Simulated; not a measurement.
# How long does CCSD(T) take for CH3OSi2?

CH3OSi2 has 7 atoms, and is taken here with a charge of −1 and with spin multiplicity 1. A run at the CCSD(T)/def2-TZVPPD level (224 basis functions) took 46 s, on 2 threads of an Intel Xeon 6975P-C (Granite Rapids). Every run below took under a minute.

Neighbour distances include: Si–Si 2.18 Å, Si–C 1.86 to 2.03 Å, C–O 1.44 Å, Si–H 1.51 Å. Single points, computed with an electronic-structure code. Settings: def2-TZVPPD (224 functions). Each one ran with 2 threads of an Intel Xeon 6975P-C (Granite Rapids).

| Method | Energy (hartree) | Correlation energy (hartree) | HOMO–LUMO gap (eV) | Wall time | Notes |
| --- | --- | --- | --- | --- | --- |
| PBE-D4 | −693.71897 | – | – | 1.9 s |  |
| r²SCAN-D4 | −694.01448 | – | – | 3.4 s |  |
| B3LYP-D4 | −694.17621 | – | – | 2.9 s |  |
| PBE0-D4 | −693.76168 | – | 3.33 | 2.5 s |  |
| ωB97M-V | −694.04125 | – | – | 9.0 s |  |
| CCSD(T) | −693.01796 | −0.72731 | – | 46 s | 12 frozen orbitals |

At the same numerical settings on the same kind of machine, r²SCAN-D4 took about 1.8 times as long as PBE-D4, ωB97M-V about 4.7 times and CCSD(T) about 24 times.

The CCSD(T) run was launched with `dft run in.yaml --threads 2 --pin off --events-out ev --progress --plain --max-ram 4352MiB`.

Each time is the wall time of a single run on a host shared with other jobs, which makes it rough. The program was a development build of December 2026, and later builds may differ in speed. Unless noted, its times include a search for a lower state from other starts. Results belong to these settings; their convergence is not shown here.
